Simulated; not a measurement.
Timings for SiH3SOF3: revPBE and PBE0

SiH3SOF3 has 9 atoms, and is taken here as neutral and with spin multiplicity 1. A geometry optimisation at the PBE0/6-31G* level (104 basis functions) needed 66 s, on 2 threads of an Intel Xeon Platinum 8259CL (Cascade Lake). Every run below took under five minutes.

Neighbour distances at the start: Si–S 2.14 Å, Si–F 1.58 to 1.59 Å, S–H 1.35 Å, O–H 0.97 to 0.98 Å. No bond of normal length joins SiHSF3 and H2O, which come within 2.30 Å. Geometry optimisation, computed with an electronic-structure code. Settings: 6-31G* (104 functions). PBE0 took 66 s on 2 threads of an Intel Xeon Platinum 8259CL (Cascade Lake). Result: energy −1063.79372 hartree, dipole 2.98 D.

Neighbour distances at the start: Si–S 2.15 Å, Si–F 1.62 to 1.63 Å, S–H 1.37 Å, O–H 0.98 to 0.99 Å. No bond of normal length joins SiHSF3 and H2O, which come within 2.48 Å. Geometry optimisation, computed with an electronic-structure code. Settings: def2-SVP (107 functions). revPBE took 56 s on 2 threads of an Arm Neoverse V1. Result: energy −1063.67935 hartree, dipole 2.18 D.

The PBE0/6-31G* run was launched with:
    dft run input.yaml --threads 2 --pin off --max-ram 3072MiB --backend cpu --events-out ev --progress --plain --runs-dir out

Times are wall-clock times, each measured once on a host shared with other jobs, which makes it rough. The times of the program are those of a development build of December 2026. Unless noted, its times include a search for a lower state from other starts. Results belong to these settings; their convergence is not shown here.
